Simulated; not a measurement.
# BH2S2 at 6 levels of theory: results, times and hardware

BH2S2 has 5 atoms, and is taken here with a charge of −1 and with spin multiplicity 1. A run at the CCSD(T)/def2-TZVPPD level (173 basis functions) took 26 s, on 2 threads of an Arm Neoverse V2.

Neighbour distances: S–S 2.07 Å, B–S 1.75 Å, S–H 1.34 Å, B–H 1.21 Å. Single points, computed with an electronic-structure code. Settings: def2-TZVPPD (173 functions). Each one ran with 2 threads of an Arm Neoverse V2.

| Method | Energy (hartree) | Correlation energy (hartree) | HOMO–LUMO gap (eV) | Wall time | Notes |
| --- | --- | --- | --- | --- | --- |
| PBE-D4 | −822.05766 | – | – | 1.9 s |  |
| r²SCAN-D4 | −822.35977 | – | – | 4.0 s |  |
| B3LYP-D4 | −822.47773 | – | – | 2.9 s |  |
| PBE0-D4 | −822.11544 | – | 3.83 | 2.5 s |  |
| ωB97M-V | −822.36062 | – | – | 8.5 s |  |
| CCSD(T) | −821.40661 | −0.54898 | – | 26 s | 11 frozen orbitals |

At the same numerical settings on the same kind of machine, r²SCAN-D4 took about 2.2 times as long as PBE-D4, ωB97M-V about 4.6 times and CCSD(T) about 14 times.

The CCSD(T) run was launched with `dft run in.yaml --threads 2 --pin off --events-out ev --progress --plain --max-ram 4352MiB`.

Each time is the wall time of a single run on a host shared with other jobs, which makes it rough. The times of the program are those of a development build of December 2026. Unless noted, its times include a search for a lower state from other starts. Results belong to these settings; their convergence is not shown here.
